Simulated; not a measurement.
# What PBE and r²SCAN cost for In2SiH2

The system is a crystal of composition In2SiH2. A run at the r²SCAN level (5 atoms, 10×10×10 k mesh) took 24 s, on 1 thread of an Arm Neoverse V1. Every run below took under five minutes.

Cell: 5 atoms, space group I4/mmm, edges of 4.891 Å, angles of 119.5°, 119.5° and 90.9°, 16.67 Å³ per atom. Single points with forces and stress, computed with an electronic-structure code. Settings: a 10×10×10 k mesh; no spin polarisation. Each run used 1 thread of an Arm Neoverse V1.

| Method | Basis | Gap (eV) | Pressure (GPa) | Largest force (eV/Å) | Wall time | Notes |
| --- | --- | --- | --- | --- | --- | --- |
| PBE | PAW, 420 eV | none | 0.0 | 0.007 | 72 s | also bands on a path, DOS, Bader charges, populations and fields on a grid |
| r²SCAN | PAW, 500 eV | none | −1.4 | 0.386 | 24 s |  |

No cost ratio is given, since the runs differ in settings.

The r²SCAN run was launched with `dft run input.yaml --threads 1 --pin off --max-ram 2560MiB --backend cpu --events-out ev --progress --plain --runs-dir out`.

Times are wall-clock times, each measured once on a shared host, where other jobs can slow it. The program was a development build of December 2026, and later builds may differ in speed. The results hold for the settings shown, and need not be converged.
